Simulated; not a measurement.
What r²SCAN and CCSD(T) cost for GeSiNF

GeSiNF has 4 atoms, and is taken here as neutral and with spin multiplicity 1. A run at the CCSD(T)/def2-TZVPP level (152 basis functions) took 40 s, on 1 thread of an Intel Xeon Platinum 8488C (Sapphire Rapids). Every run below took under a minute.

Neighbour distances: Ge–F 1.76 Å, Ge–N 1.83 Å, Si–N 1.58 Å. Single points, run with an electronic-structure code. Each run used 1 thread of an Intel Xeon Platinum 8488C (Sapphire Rapids).

Method   Basis                       Energy (hartree)  Correlation energy (hartree)  HOMO–LUMO gap (eV)  Dipole (D)  Wall time  Notes
PBE0     def2-TZVPD (174 functions)  −2520.66325       –                             4.81                3.04        5.1 s      also forces
CCSD(T)  def2-TZVPP (152 functions)  −2519.11043       −0.80652                      –                   –           40 s       16 frozen orbitals

No cost ratio is given, since the runs differ in settings.

Another geometry was used too. Neighbour distances: Ge–F 1.89 Å, Ge–N 1.79 Å, Si–N 1.61 Å. Single point, computed with an electronic-structure code. Settings: def2-SVP (78 functions); no search from other starts. r²SCAN-D4 took 1.2 s on 1 thread of an Intel Xeon Platinum 8488C (Sapphire Rapids). Result: energy −2520.53458 hartree, HOMO–LUMO gap 3.09 eV.

The CCSD(T)/def2-TZVPP run was launched with:
    dft run input.yaml --threads 1 --pin off --max-ram 2610MiB --events-out events.jsonl --progress --plain --runs-dir runs

Times are wall-clock times, each measured once on a shared host, where other jobs can slow it. The program was a development build of December 2026, and later builds may differ in speed. Unless noted, its times include a search for a lower state from other starts. Results belong to these settings; their convergence is not shown here.
